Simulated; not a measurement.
# Si2H4OF at 11 levels of theory: results, times and hardware

Si2H4OF (SMILES O[SiH](F)[SiH2]) has 8 atoms, and is taken here as neutral and with spin multiplicity 2. A run at the CCSD(T)/def2-TZVPP level (202 basis functions) finished in 3.2 min, on 4 threads of an Arm Neoverse V1. Every run below took under five minutes.

Neighbour distances include: Si–Si 2.33 Å, Si–F 1.60 Å, Si–O 1.64 Å, Si–H 1.48 to 1.49 Å. Single points, computed with an electronic-structure code. Settings: unrestricted. Hardware for each run: 4 threads of an Arm Neoverse V1.

| Method | Basis | Energy (hartree) | Correlation energy (hartree) | Dipole (D) | Wall time | Notes |
| --- | --- | --- | --- | --- | --- | --- |
| BLYP-D4 | def2-TZVPP (202 functions) | −756.60600 | – | – | 2.4 s |  |
| revPBE-D4 | def2-TZVPP (202 functions) | −756.45430 | – | – | 2.4 s |  |
| B97M-V | def2-TZVPP (202 functions) | −756.41253 | – | – | 9.5 s |  |
| r²SCAN-D4 | def2-TZVPP (202 functions) | −756.49472 | – | 1.53 | 6.0 s | also forces |
| HSE06-D4 | def2-TZVPP (202 functions) | −756.18387 | – | – | 3.7 s |  |
| PBE0-D4 | def2-TZVPP (202 functions) | −756.20492 | – | – | 3.3 s |  |
| r²SCANh-D4 | def2-TZVPP (202 functions) | −756.48156 | – | – | 6.5 s |  |
| B2PLYP | def2-TZVPP (202 functions) | −756.27844 | – | – | 4.8 s | 12 frozen orbitals |
| MP2 | def2-QZVPP (374 functions) | −755.48017 | −0.77391 | – | 16 s | 12 frozen orbitals |
| RPA@PBE | def2-TZVPP (202 functions) | −755.79486 | −1.17519 | – | 4.5 s | 12 frozen orbitals |
| CCSD(T) | def2-TZVPP (202 functions) | −755.44996 | −0.77055 | – | 3.2 min | 12 frozen orbitals |

No ratio to BLYP-D4/def2-TZVPP is drawn for the higher levels, because of different settings or searches for a lower state.

The CCSD(T)/def2-TZVPP run was launched with `dft run in.yaml --threads 4 --pin off --events-out ev --progress --plain --max-ram 10444MiB`.

Times are wall-clock times, each measured once on a host shared with other jobs, which makes it rough. The times of the program are those of a development build of December 2026. Unless noted, its times include a search for a lower state from other starts. Results belong to these settings; their convergence is not shown here.
